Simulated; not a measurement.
# MoSOF2 at 3 levels of theory: results, times and hardware

MoSOF2 (SMILES [O]=[Mo]([F])([F])=[S]) has 5 atoms, and is taken here as neutral and with spin multiplicity 3, which need not be its ground state. A run at the CCSD(T)/def2-SVP level (91 basis functions) finished in 19 s, on 2 threads of an AMD EPYC 9B45 (Zen 5). Every run below took under a minute.

Neighbour distances: Mo–S 2.32 Å, Mo–F 1.85 Å, Mo–O 1.65 Å. Single points, run with an electronic-structure code. Settings: unrestricted; core potential. Hardware for each run: 2 threads of an AMD EPYC 9B45 (Zen 5).
- MP2 (def2-TZVPP, 191 functions; 8 frozen orbitals): 18 s; energy −740.46171 hartree, correlation energy −1.42492 hartree
- CCSD(T) (def2-SVP, 91 functions; 8 frozen orbitals): 19 s; energy −739.57937 hartree, correlation energy −1.06682 hartree

No ratio is drawn from the two times, since the runs differ in settings.

Another geometry was used too. Neighbour distances: Mo–S 2.10 Å, Mo–F 1.83 Å, Mo–O 1.66 Å. Single point, computed with an electronic-structure code. Settings: def2-TZVPD (206 functions); unrestricted; core potential. PBE0 took 11 s on 2 threads of an AMD EPYC 9B45 (Zen 5). Result: energy −741.12180 hartree.

The CCSD(T)/def2-SVP run was launched with `dft run input.yaml --threads 2 --pin off --max-ram 5220MiB --events-out events.jsonl --progress --plain --runs-dir runs`.

Times are wall-clock times, each measured once on a shared host, where other jobs can slow it. The program was a development build of December 2026, and later builds may differ in speed. Unless noted, its times include a search for a lower state from other starts. The results hold for the settings shown, and need not be converged.
